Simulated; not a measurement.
# Timings for AlSi3H6F: HF and r²SCAN

AlSi3H6F has 11 atoms, and is taken here as neutral and with spin multiplicity 1. A run at the r²SCAN-D4/def2-SVP level (116 basis functions) needed 1.4 s, on 2 threads of an Intel Xeon 6975P-C (Granite Rapids). Every run below took under ten seconds.

Neighbour distances include: Si–Si 2.37 Å, Al–Si 2.47 Å, Al–F 1.67 Å, Si–H 1.48 Å. No bond of normal length joins AlSi3H5F and H, which come within 2.14 Å. Single points, run with an electronic-structure code. Each one ran with 2 threads of an Intel Xeon 6975P-C (Granite Rapids).
- r²SCAN-D4 (def2-SVP, 116 functions; no search from other starts): 1.4 s; energy −1213.73571 hartree, HOMO–LUMO gap 2.31 eV
- HF (STO-3G, 47 functions): 0.18 s; energy −1197.20039 hartree

No ratio is drawn from the two times, since the runs differ in settings.

The r²SCAN-D4/def2-SVP run was launched with `dft run input.yaml --threads 2 --pin off --max-ram 4350MiB --events-out events.jsonl --progress --plain --runs-dir runs`.

Each time is the wall time of a single run on a host shared with other jobs, which makes it rough. The times of the program are those of a development build of December 2026. Unless noted, its times include a search for a lower state from other starts. The results hold for the settings shown, and need not be converged.
